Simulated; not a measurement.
# C3H2FMg at 2 levels of theory: results, times and hardware

C3H2FMg has 7 atoms, and is taken here with a charge of +1 and with spin multiplicity 1. A run at the r²SCAN-D4/def2-SVP level (84 basis functions) finished in 2.0 s, on 1 thread of an Arm Neoverse V2.

Neighbour distances: Mg–C 2.13 Å, C–F 1.31 Å, C–C 1.27 to 1.33 Å, C–H 1.09 Å. Single points, computed with an electronic-structure code. Hardware for each run: 1 thread of an Arm Neoverse V2.
- r²SCAN-D4 (def2-SVP, 84 functions; no search from other starts): 2.0 s; energy −414.70539 hartree
- HF (STO-3G, 31 functions): 0.14 s; energy −408.26027 hartree

No cost ratio is given, since the runs differ in settings.

The r²SCAN-D4/def2-SVP run was launched with `dft run input.yaml --threads 1 --pin off --max-ram 2610MiB --events-out events.jsonl --progress --plain --runs-dir runs`.

Each time is the wall time of a single run on a host shared with other jobs, which makes it rough. The program was a development build of December 2026, and later builds may differ in speed. Unless noted, its times include a search for a lower state from other starts. The results hold for the settings shown, and need not be converged.
